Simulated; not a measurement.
# How long does r²SCAN take for Si3PH5?

Si3PH5 (SMILES [SiH2]=[Si]=P[SiH3]) has 9 atoms, and is taken here as neutral and with spin multiplicity 1. A run at the r²SCAN-D4/def2-SVP level (97 basis functions) took 1.7 s, on 2 threads of an Arm Neoverse V1. Every run below took under ten seconds.

Neighbour distances: Si–P 2.11 to 2.22 Å, Si–Si 2.23 Å, Si–H 1.46 to 1.48 Å. Single points, run with an electronic-structure code. Hardware for each run: 2 threads of an Arm Neoverse V1.

| Method | Basis | Energy (hartree) | Wall time | Notes |
| --- | --- | --- | --- | --- |
| r²SCAN-D4 | def2-SVP (97 functions) | −1212.27461 | 1.7 s | no search from other starts |
| HF | STO-3G (41 functions) | −1196.48066 | 0.20 s |  |

No cost ratio is given, since the runs differ in settings.

The r²SCAN-D4/def2-SVP run was launched with `dft run input.yaml --threads 2 --pin off --max-ram 4350MiB --events-out events.jsonl --progress --plain --runs-dir runs`.

Each time is the wall time of a single run on a shared host, where other jobs can slow it. The program was a development build of December 2026, and later builds may differ in speed. Unless noted, its times include a search for a lower state from other starts. The results hold for the settings shown, and need not be converged.
